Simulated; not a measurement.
# How long does CCSD(T) take for C2H4F2O2?

C2H4F2O2 (SMILES OCOC(F)F) has 10 atoms, and is taken here as neutral and with spin multiplicity 1. A run at the CCSD(T)/def2-TZVPP level (242 basis functions) took 3.5 min, on 4 threads of an Arm Neoverse V1. Every run below took under five minutes.

Neighbour distances: C–F 1.34 to 1.36 Å, C–O 1.36 to 1.42 Å, O–H 0.96 Å, C–H 1.09 Å. Single points, computed with an electronic-structure code. Hardware for each run: 4 threads of an Arm Neoverse V1.

| Method | Basis | Energy (hartree) | Correlation energy (hartree) | HOMO–LUMO gap (eV) | Dipole (D) | Wall time | Notes |
| --- | --- | --- | --- | --- | --- | --- | --- |
| LDA | def2-TZVPP (242 functions) | −425.89261 | – | 7.36 | – | 1.1 s |  |
| BLYP-D4 | def2-TZVPP (242 functions) | −428.87785 | – | 7.16 | – | 1.9 s |  |
| B97M-V | def2-TZVPP (242 functions) | −428.81869 | – | 8.14 | – | 7.0 s |  |
| r²SCAN-D4 | def2-TZVPP (242 functions) | −428.74154 | – | 8.47 | 2.48 | 3.9 s | also forces |
| CAM-B3LYP-D4 | def2-TZVPP (242 functions) | −428.81606 | – | 12.25 | – | 2.8 s |  |
| HSE06-D4 | def2-TZVPP (242 functions) | −428.48552 | – | 9.19 | – | 2.7 s |  |
| PBE0-D4 | def2-TZVPP (242 functions) | −428.50458 | – | 9.97 | – | 2.4 s |  |
| PBE-QIDH | def2-TZVPP (242 functions) | −428.44459 | – | – | – | 4.9 s | 6 frozen orbitals |
| MP2 | def2-QZVPP (462 functions) | −428.28470 | −1.40996 | – | – | 20 s | 6 frozen orbitals |
| RPA@PBE | def2-TZVPP (242 functions) | −428.77100 | −1.99037 | – | – | 4.9 s | 6 frozen orbitals |
| CCSD(T) | def2-TZVPP (242 functions) | −428.22082 | −1.36509 | – | – | 3.5 min | 6 frozen orbitals |

At the same numerical settings on the same kind of machine, PBE-QIDH/def2-TZVPP took about 4.4 times as long as LDA/def2-TZVPP, RPA@PBE/def2-TZVPP about 4.5 times and CCSD(T)/def2-TZVPP about 190 times. No ratio to LDA/def2-TZVPP is drawn for r²SCAN-D4/def2-TZVPP or MP2/def2-QZVPP, since the runs differ in settings.

The CCSD(T)/def2-TZVPP run was launched with `dft run in.yaml --threads 4 --pin off --events-out ev --progress --plain --max-ram 10444MiB`.

Times are wall-clock times, each measured once on a shared host, where other jobs can slow it. The times of the program are those of a development build of December 2026. Unless noted, its times include a search for a lower state from other starts. The results hold for the settings shown, and need not be converged.
